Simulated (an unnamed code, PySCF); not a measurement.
# The cost of calculations on GaHBr2

GaHBr2 (SMILES [Br][GaH][Br]) has 4 atoms, and is taken here as neutral and with spin multiplicity 1. A run at the CCSD(T)/def2-SVP level (101 basis functions) finished in 32 s in PySCF, on 1 thread of an Intel Xeon Platinum 8488C (Sapphire Rapids).

Neighbour distances: Ga–Br 2.27 Å, Ga–H 1.55 Å. Single points, computed with PySCF 2.14.0. Hardware for each run: 1 thread of an Intel Xeon Platinum 8488C (Sapphire Rapids).

| Method | Basis | Energy (hartree) | Correlation energy (hartree) | HOMO–LUMO gap (eV) | Dipole (D) | Wall time | Notes |
| --- | --- | --- | --- | --- | --- | --- | --- |
| PBE | def2-SVP (101 functions) | −7071.93417 | – | 4.58 | 1.22 | 11 s |  |
| SVWN5 | def2-SVP (101 functions) | −7062.88322 | – | 4.46 | 1.26 | 6.0 s |  |
| M06-L | def2-SVP (101 functions) | −7072.75964 | – | 5.23 | 1.40 | 16 s |  |
| r²SCAN | def2-SVP (101 functions) | −7072.98382 | – | 5.16 | 1.39 | 17 s |  |
| HF | 3-21G (68 functions) | −7034.61859 | – | 12.01 | 2.19 | 1.0 s |  |
| B3LYP | def2-SVP (101 functions) | −7073.10614 | – | 6.09 | 1.31 | 11 s |  |
| BHLYP | def2-SVP (101 functions) | −7072.96055 | – | 8.47 | 1.48 | 11 s |  |
| PBE0 | def2-SVP (101 functions) | −7072.15667 | – | 6.62 | 1.40 | 11 s |  |
| B2PLYP | def2-SVP (101 functions) | −7071.83727 | – | – | – | 12 s | 27 frozen orbitals |
| CCSD(T) | def2-SVP (101 functions) | −7068.58611 | −0.67988 | – | – | 32 s | 27 frozen orbitals |

With matching settings and hardware, PBE0/def2-SVP took about as long as PBE/def2-SVP, B2PLYP/def2-SVP about 1.1 times as long and CCSD(T)/def2-SVP about 2.9 times as long.

The geometry is the same as above. Single points, computed with the unnamed code. Settings: def2-SVP (101 functions). Hardware for each run: 1 thread of an Arm Neoverse V2.

| Method | Energy (hartree) | Correlation energy (hartree) | HOMO–LUMO gap (eV) | Notes |
| --- | --- | --- | --- | --- |
| revPBE | −7072.41800 | – | 4.64 |  |
| r²SCAN | −7072.98382 | – | 5.16 |  |
| HF | −7067.90622 | – | 12.38 |  |
| PBE0 | −7072.15667 | – | 6.62 |  |
| MP2 | −7068.57178 | −0.66555 | – | 27 frozen orbitals |
| CCSD(T) | −7068.58611 | −0.67988 | – | 27 frozen orbitals |

MP2 gives 98 % of the correlation energy of CCSD(T).

The CCSD(T)/def2-SVP (PySCF) run was launched with `OMP_NUM_THREADS=1 python job.py`.

Times are wall-clock times, each measured once on a host shared with other jobs, which makes it rough. The unnamed code was a development build of December 2026. Results belong to these settings; their convergence is not shown here.
